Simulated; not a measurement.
# C3H10BGaO: results and run times by method

C3H10BGaO has 16 atoms, and is taken here as neutral and with spin multiplicity 1. A run at the CCSD(T)/def2-SVP level (152 basis functions) finished in 1.7 min, on 2 threads of an Intel Xeon at 2.5 GHz (Skylake/Cascade Lake). Every run below took under five minutes.

Neighbour distances include: Ga–O 2.15 Å, Ga–C 1.96 to 2.08 Å, C–O 1.43 to 1.46 Å, B–C 1.48 Å. Single points, computed with an electronic-structure code. Each one ran with 2 threads of an Intel Xeon at 2.5 GHz (Skylake/Cascade Lake).

| Method | Basis | Energy (hartree) | Correlation energy (hartree) | Wall time | Notes |
| --- | --- | --- | --- | --- | --- |
| MP2 | def2-TZVPP (343 functions) | −2143.36897 | −1.11413 | 34 s | 14 frozen orbitals |
| CCSD(T) | def2-SVP (152 functions) | −2142.77194 | −1.01438 | 1.7 min | 14 frozen orbitals |

No cost ratio is given, since the runs differ in settings.

Another geometry was used too. Neighbour distances include: Ga–O 2.06 Å, Ga–C 2.03 to 2.07 Å, C–O 1.41 to 1.48 Å, B–C 1.51 Å. Single point, computed with an electronic-structure code. Settings: def2-SVP (152 functions); no search from other starts. r²SCAN-D4 took 6.3 s on 2 threads of an Intel Xeon at 2.5 GHz (Skylake/Cascade Lake). Result: energy −2144.65992 hartree, HOMO–LUMO gap 5.00 eV.

The CCSD(T)/def2-SVP run was launched with `dft run input.yaml --threads 2 --pin off --max-ram 5220MiB --events-out events.jsonl --progress --plain --runs-dir runs`.

Times are wall-clock times, each measured once on a shared host, where other jobs can slow it. The program was a development build of December 2026, and later builds may differ in speed. Unless noted, its times include a search for a lower state from other starts. The results hold for the settings shown, and need not be converged.
